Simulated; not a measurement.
# How long does CCSD(T) take for C5H8Si?

C5H8Si (SMILES C#CC([SiH3])C=C) has 14 atoms, and is taken here as neutral and with spin multiplicity 1. A run at the CCSD(T)/def2-SVP level (128 basis functions) took 29 s, on 2 threads of an Arm Neoverse V1. Every run below took under a minute.

Neighbour distances: Si–C 1.93 Å, C–C 1.22 to 1.51 Å, Si–H 1.50 to 1.51 Å, C–H 1.08 to 1.11 Å. Single points, run with an electronic-structure code. Hardware for each run: 2 threads of an Arm Neoverse V1.

| Method | Basis | Energy (hartree) | Correlation energy (hartree) | Wall time | Notes |
| --- | --- | --- | --- | --- | --- |
| MP2 | def2-TZVPP (309 functions) | −483.84001 | −0.92626 | 21 s | 10 frozen orbitals |
| CCSD(T) | def2-SVP (128 functions) | −483.45543 | −0.85691 | 29 s | 10 frozen orbitals |

No ratio is drawn from the two times, since the runs differ in settings.

Another geometry was used too. Neighbour distances: Si–C 1.93 Å, C–C 1.20 to 1.49 Å, Si–H 1.46 Å, C–H 1.05 to 1.10 Å. Single point, run with an electronic-structure code. Settings: def2-SVP (128 functions); no search from other starts. r²SCAN-D4 took 3.3 s on 2 threads of an Arm Neoverse V1. Result: energy −484.34551 hartree, HOMO–LUMO gap 5.59 eV.

The CCSD(T)/def2-SVP run was launched with `dft run input.yaml --threads 2 --pin off --max-ram 5220MiB --events-out events.jsonl --progress --plain --runs-dir runs`.

Times are wall-clock times, each measured once on a shared host, where other jobs can slow it. The program was a development build of December 2026, and later builds may differ in speed. Unless noted, its times include a search for a lower state from other starts. The results hold for the settings shown, and need not be converged.
